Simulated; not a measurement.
# How long does CCSD(T) take for CH9Si2?

CH9Si2 has 12 atoms, and is taken here as neutral and with spin multiplicity 2. A run at the CCSD(T)/def2-TZVPP level (241 basis functions) needed 90 s, on 8 threads of an Arm Neoverse V2. Every run below took under five minutes.

Neighbour distances: Si–C 1.84 Å, Si–H 1.48 to 1.49 Å, C–H 1.08 to 1.09 Å. No bond of normal length joins SiH4 and CH5Si, which come within 3.07 Å. Single points, run with an electronic-structure code. Settings: unrestricted. Hardware for each run: 8 threads of an Arm Neoverse V2.

| Method | Basis | Energy (hartree) | Correlation energy (hartree) | Wall time | Notes |
| --- | --- | --- | --- | --- | --- |
| LDA | def2-TZVPP (241 functions) | −619.64591 | – | 0.70 s |  |
| PBE-D4 | def2-TZVPP (241 functions) | −622.07020 | – | 1.4 s |  |
| B97M-V | def2-TZVPP (241 functions) | −622.29922 | – | 4.9 s |  |
| r²SCAN-D4 | def2-TZVPP (241 functions) | −622.36539 | – | 2.5 s |  |
| HF | STO-3G (32 functions) | −613.76923 | – | 0.10 s |  |
| B3LYP-D4 | def2-TZVPP (241 functions) | −622.51776 | – | 1.8 s |  |
| PBE0-D4 | def2-TZVPP (241 functions) | −622.14603 | – | 2.0 s |  |
| ωB97M-V | def2-TZVPP (241 functions) | −622.34837 | – | 4.5 s |  |
| B2PLYP | def2-TZVPP (241 functions) | −622.15510 | – | 2.3 s | 11 frozen orbitals |
| MP2 | def2-QZVPP (467 functions) | −621.42169 | −0.45275 | 8.5 s | 11 frozen orbitals |
| RPA@PBE | def2-TZVPP (241 functions) | −621.76506 | −0.86389 | 2.3 s | 11 frozen orbitals |
| CCSD(T) | def2-TZVPP (241 functions) | −621.45651 | −0.50810 | 90 s | 11 frozen orbitals |

No ratio to PBE-D4/def2-TZVPP is drawn for the higher levels, because of different settings or searches for a lower state.

The CCSD(T)/def2-TZVPP run was launched with `dft run in.yaml --threads 8 --pin off --events-out ev --progress --plain --max-ram 19148MiB`.

Each time is the wall time of a single run on a host shared with other jobs, which makes it rough. The times of the program are those of a development build of December 2026. Unless noted, its times include a search for a lower state from other starts. The results hold for the settings shown, and need not be converged.
